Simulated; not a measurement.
# Timings for C4H8O: LDA, CCSD(T) and more

C4H8O (SMILES CC1CCO1) has 13 atoms, and is taken here as neutral and with spin multiplicity 1. A run at the CCSD(T)/def2-TZVPP level (267 basis functions) finished in 1.7 min, on 4 threads of an Intel Xeon Platinum 8488C (Sapphire Rapids). Every run below took under five minutes.

Neighbour distances: C–O 1.43 to 1.44 Å, C–C 1.50 to 1.53 Å, C–H 1.09 to 1.10 Å. Single points, run with an electronic-structure code. Hardware for each run: 4 threads of an Intel Xeon Platinum 8488C (Sapphire Rapids).

| Method | Basis | Energy (hartree) | Correlation energy (hartree) | HOMO–LUMO gap (eV) | Dipole (D) | Wall time | Notes |
| --- | --- | --- | --- | --- | --- | --- | --- |
| LDA | def2-TZVPP (267 functions) | −230.49683 | – | 6.06 | – | 0.95 s |  |
| BLYP-D4 | def2-TZVPP (267 functions) | −232.43255 | – | 6.02 | – | 1.6 s |  |
| B97M-V | def2-TZVPP (267 functions) | −232.49899 | – | 6.77 | – | 5.5 s |  |
| r²SCAN-D4 | def2-TZVPP (267 functions) | −232.38192 | – | 7.17 | 1.75 | 2.8 s | also forces |
| HSE06-D4 | def2-TZVPP (267 functions) | −232.23820 | – | 7.72 | – | 2.5 s |  |
| PBE0-D4 | def2-TZVPP (267 functions) | −232.25191 | – | 8.50 | – | 2.0 s |  |
| ωB97X-V | def2-TZVPP (267 functions) | −232.45143 | – | 12.82 | – | 4.6 s |  |
| B2PLYP | def2-TZVPP (267 functions) | −232.31657 | – | – | – | 3.9 s | 5 frozen orbitals |
| MP2 | def2-QZVPP (525 functions) | −232.03328 | −0.97955 | – | – | 21 s | 5 frozen orbitals |
| RPA@PBE | def2-TZVPP (267 functions) | −232.49268 | −1.50044 | – | – | 3.9 s | 5 frozen orbitals |
| CCSD(T) | def2-TZVPP (267 functions) | −232.04077 | −0.99778 | – | – | 1.7 min | 5 frozen orbitals |

With matching settings and hardware, B2PLYP/def2-TZVPP took about 2.5 times as long as BLYP-D4/def2-TZVPP, RPA@PBE/def2-TZVPP about 2.5 times and CCSD(T)/def2-TZVPP about 66 times. No ratio to BLYP-D4/def2-TZVPP is drawn for r²SCAN-D4/def2-TZVPP or MP2/def2-QZVPP, since the runs differ in settings.

The CCSD(T)/def2-TZVPP run was launched with `dft run in.yaml --threads 4 --pin off --events-out ev --progress --plain --max-ram 10444MiB`.

Times are wall-clock times, each measured once on a shared host, where other jobs can slow it. The times of the program are those of a development build of December 2026. Unless noted, its times include a search for a lower state from other starts. The results hold for the settings shown, and need not be converged.
